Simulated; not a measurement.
# What PBE and PBE0 cost for C6Nb

C6Nb has 7 atoms, and is taken here with a charge of +1 and with spin multiplicity 1. A run at the PBE0-D4/def2-TZVP level (226 basis functions) needed 4.9 s, on 4 threads of an Arm Neoverse V2. Every run below took under ten seconds.

Neighbour distances: Nb–C 1.98 to 2.94 Å, C–C 1.29 to 1.37 Å. Single points, run with an electronic-structure code. Settings: def2-TZVP (226 functions); no search from other starts; core potential. Each run used 4 threads of an Arm Neoverse V2.

| Method | Energy (hartree) | HOMO–LUMO gap (eV) | Wall time | Notes |
| --- | --- | --- | --- | --- |
| PBE-D4 | −284.84051 | 0.21 | 2.3 s | started from an earlier run |
| r²SCAN-D4 | −284.97177 | 0.39 | 4.5 s | started from an earlier run |
| PBE0-D4 | −284.76900 | 1.99 | 4.9 s |  |

No ratio to PBE-D4 is drawn for r²SCAN-D4 or PBE0-D4, because of different settings or a start from an earlier run.

The PBE0-D4 run was launched with `dft run in.yaml --threads 4 --pin off --events-out ev --progress --plain --max-ram 4787MiB`.

Times are wall-clock times, each measured once on a shared host, where other jobs can slow it. The times of the program are those of a development build of December 2026. Results belong to these settings; their convergence is not shown here.
